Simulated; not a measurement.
# What PBE and CCSDT(Q) cost for AlBH

AlBH has 3 atoms, and is taken here with a charge of +1 and with spin multiplicity 3, which need not be its ground state. A run at the CCSDT(Q)/cc-pVTZ level (78 basis functions) finished in 91 s, on 1 thread of an Arm Neoverse V1.

Neighbour distances: Al–B 2.08 Å, Al–H 1.60 Å. Single points, run with an electronic-structure code.

| Method | Basis | Energy (hartree) | Correlation energy (hartree) | Wall time | Hardware | Notes |
| --- | --- | --- | --- | --- | --- | --- |
| PBE | cc-pVTZ (78 functions) | −267.21599 | – | 6.0 s | 1 thread, Arm Neoverse V1 | unrestricted |
| revPBE | cc-pVTZ (78 functions) | −267.34556 | – | 6.5 s | 1 thread, Arm Neoverse V1 | unrestricted |
| r²SCAN | cc-pVTZ (78 functions) | −267.35485 | – | 50 s | 1 thread, Arm Neoverse V1 | unrestricted |
| HF | cc-pVTZ (78 functions) | −266.76830 | – | 2.3 s | 1 thread, Arm Neoverse V1 | unrestricted |
| B3LYP | cc-pVTZ (78 functions) | −267.42223 | – | 9.5 s | 1 thread, Arm Neoverse V1 | unrestricted |
| PBE0 | cc-pVTZ (78 functions) | −267.24429 | – | 9.5 s | 1 thread, Arm Neoverse V1 | unrestricted |
| ωB97M-V | cc-pVTZ (78 functions) | −267.36284 | – | 43 s | 1 thread, Arm Neoverse V1 | unrestricted |
| B2PLYP | cc-pVTZ (78 functions) | −267.25296 | – | 11 s | 1 thread, Arm Neoverse V1 | 6 frozen orbitals; unrestricted |
| RPA@PBE | cc-pVTZ (78 functions) | −266.98893 | −0.24620 | 15 s | 1 thread, Arm Neoverse V1 | 6 frozen orbitals; unrestricted |
| CCSD(T) | cc-pVTZ (78 functions) | −266.88933 | −0.12102 | 11 s | 1 thread, Arm Neoverse V1 | 6 frozen orbitals; unrestricted |
| CCSD(T) | def2-QZVPP (157 functions) | −266.89911 | −0.12596 | 43 s | 4 threads, Intel Xeon Platinum 8259CL (Cascade Lake) | 6 frozen orbitals; unrestricted |
| CCSDT(Q) | cc-pVTZ (78 functions) | −266.89084 | −0.12253 | 91 s | 1 thread, Arm Neoverse V1 | 6 frozen orbitals; unrestricted |
| CCSDTQ | cc-pVDZ (37 functions) | −266.86305 | −0.10673 | 9.0 s | 1 × NVIDIA H100 + 2 threads, AMD EPYC 7R13 (Zen 3) | 6 frozen orbitals; unrestricted |
| full CI | 6-31G (24 functions) | −266.79209 | – | 2.1 s | 1 thread, Arm Neoverse V1 | 6 frozen orbitals; restricted open-shell |

No ratio to PBE/cc-pVTZ is drawn for the higher levels, because of different hardware or settings or searches for a lower state. CCSDT(Q)/cc-pVTZ lies 1.51 millihartree below CCSD(T)/cc-pVTZ.

Another geometry was used too. Neighbour distances: Al–B 1.94 Å, Al–H 1.58 Å. Single points, computed with an electronic-structure code. Settings: unrestricted. Hardware for each run: 1 thread of an Arm Neoverse N1.

| Method | Basis | Energy (hartree) | Correlation energy (hartree) | Wall time | Notes |
| --- | --- | --- | --- | --- | --- |
| PBE | cc-pVTZ (78 functions) | −267.22217 | – | 6.5 s |  |
| MP2 | cc-pVDZ (37 functions) | −266.84096 | −0.07036 | 0.51 s | 6 frozen orbitals |

No ratio is drawn from the two times, since the runs differ in settings.

The CCSDT(Q)/cc-pVTZ run was launched with `dft run in.yaml --threads 1 --pin off --events-out ev --progress --plain --max-ram 2393MiB`.

Each time is the wall time of a single run on a shared host, where other jobs can slow it. Other jobs may have used the GPU too. The program was a development build of December 2026, and later builds may differ in speed. Unless noted, its times include a search for a lower state from other starts. Results belong to these settings; their convergence is not shown here.
